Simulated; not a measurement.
# How long does HSE06 take for Ag2S?

The system is a crystal of composition Ag2S. A run at the HSE06 level (6 atoms, 4×4×2 k mesh) finished in 1.9 min, on 4 threads of an Arm Neoverse V1. Every run below took under five minutes.

Cell: 6 atoms, space group Cmcm, edges of 4.221, 4.221 and 7.391 Å, angles of 90°, 90° and 68.5°, 20.43 Å³ per atom. Single points with forces, stress and bands on a path, computed with an electronic-structure code. Settings: no spin polarisation. Hardware for each run: 4 threads of an Arm Neoverse V1.

| Method | Basis | k mesh | Gap (eV) | Pressure (GPa) | Largest force (eV/Å) | Wall time | Notes |
| --- | --- | --- | --- | --- | --- | --- | --- |
| PBE | PAW, 420 eV | 6×6×4 | 1.16 | 1.4 | 0.018 | 18 s | also fields on a grid |
| r²SCAN | PAW, 500 eV | 6×6×4 | 1.57 | 0.0 | 0.001 | 22 s | also fields on a grid |
| HSE06 | PAW, 420 eV | 4×4×2 | 2.22 | 1.2 | 0.077 | 1.9 min | also fields on a grid |
| PBE0 | PAW, 420 eV | 4×4×2 | 2.91 | 1.1 | 0.077 | 1.8 min |  |
| dielectric-dependent PBE hybrid | PAW, 420 eV | 4×4×2 | 1.87 | 1.3 | 0.082 | 3.7 min | also fields on a grid |

No ratio to PBE is drawn for the higher levels, since the runs differ in settings.

Starting cell: 6 atoms, edges of 4.365, 4.365 and 7.958 Å, angles of 89.9°, 89.9° and 63.6°, 22.64 Å³ per atom. Relaxations of cell and atoms, run with an electronic-structure code. Settings: a 6×6×4 k mesh; no spin polarisation. Hardware for each run: 4 threads of an Arm Neoverse V1.

| Method | Basis | Relaxed volume (Å³/atom) | Gap (eV) | Wall time | Notes |
| --- | --- | --- | --- | --- | --- |
| PBEsol | PAW, 420 eV | 19.44 | 0.95 | 2.1 min |  |
| r²SCAN | PAW, 500 eV | 20.43 | 1.57 | 4.0 min | also fields on a grid |

No cost ratio is given, since the runs differ in settings.

The HSE06 run was launched with `dft run input.yaml --threads 4 --pin off --max-ram 5529MiB --backend cpu --events-out ev --progress --plain --runs-dir out`.

Times are wall-clock times, each measured once on a shared host, where other jobs can slow it. The times of the program are those of a development build of December 2026. Gaps are read on the k mesh, which can miss the band edges. Results belong to these settings; their convergence is not shown here.
